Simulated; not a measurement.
The cost of calculations on C6H9NSi

C6H9NSi (SMILES C=CC1=C(N)C=C[SiH2]1) has 17 atoms, and is taken here as neutral and with spin multiplicity 1. A run at the CCSD(T)/def2-SVP level (161 basis functions) needed 92 s, on 2 threads of an Arm Neoverse V2. Every run below took under five minutes.

Neighbour distances include: Si–C 1.86 to 1.88 Å, C–N 1.36 Å, C–C 1.35 to 1.48 Å, Si–H 1.50 Å. Single points, run with an electronic-structure code. Each one ran with 2 threads of an Arm Neoverse V2.

Method   Basis                       Energy (hartree)  Correlation energy (hartree)  Wall time  Notes
MP2      def2-TZVPP (385 functions)  −577.18192        −1.28233                      27 s       12 frozen orbitals
CCSD(T)  def2-SVP (161 functions)    −576.64223        −1.16359                      92 s       12 frozen orbitals

No cost ratio is given, since the runs differ in settings.

Another geometry was used too. Neighbour distances include: Si–C 1.88 to 1.89 Å, C–N 1.37 Å, C–C 1.33 to 1.46 Å, Si–H 1.46 to 1.47 Å. Single point, computed with an electronic-structure code. Settings: def2-SVP (161 functions); no search from other starts. r²SCAN-D4 took 4.5 s on 2 threads of an Arm Neoverse V2. Result: energy −577.75338 hartree, HOMO–LUMO gap 2.51 eV.

The CCSD(T)/def2-SVP run was launched with:
    dft run input.yaml --threads 2 --pin off --max-ram 5220MiB --events-out events.jsonl --progress --plain --runs-dir runs

Times are wall-clock times, each measured once on a host shared with other jobs, which makes it rough. The program was a development build of December 2026, and later builds may differ in speed. Unless noted, its times include a search for a lower state from other starts. Results belong to these settings; their convergence is not shown here.
